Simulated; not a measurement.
# How long does PBE0 take for GeH4S3?

GeH4S3 (SMILES [SH][GeH]([SH])[SH]) has 8 atoms, and is taken here as neutral and with spin multiplicity 3, which need not be its ground state. A run at the PBE0/def2-TZVPD level (228 basis functions) needed 80 s, on 2 threads of an Arm Neoverse V1.

Neighbour distances: Ge–S 2.22 to 2.23 Å, Ge–H 1.54 Å, S–H 1.35 Å. Single point, run with an electronic-structure code. Settings: def2-TZVPD (228 functions); unrestricted. PBE0 took 80 s on 2 threads of an Arm Neoverse V1. Result: energy −3273.25217 hartree.

Another geometry was used too. Neighbour distances: Ge–S 2.23 to 2.25 Å, Ge–H 1.54 Å, S–H 1.32 to 1.33 Å. Single point, run with an electronic-structure code. Settings: def2-SVP (106 functions); unrestricted; no search from other starts. r²SCAN-D4 took 6.0 s on 2 threads of an Arm Neoverse V1. Result: energy −3273.17481 hartree.

The PBE0/def2-TZVPD run was launched with `dft run input.yaml --threads 2 --pin off --max-ram 5220MiB --events-out events.jsonl --progress --plain --runs-dir runs`.

Times are wall-clock times, each measured once on a shared host, where other jobs can slow it. The program was a development build of December 2026, and later builds may differ in speed. Unless noted, its times include a search for a lower state from other starts. Results belong to these settings; their convergence is not shown here.
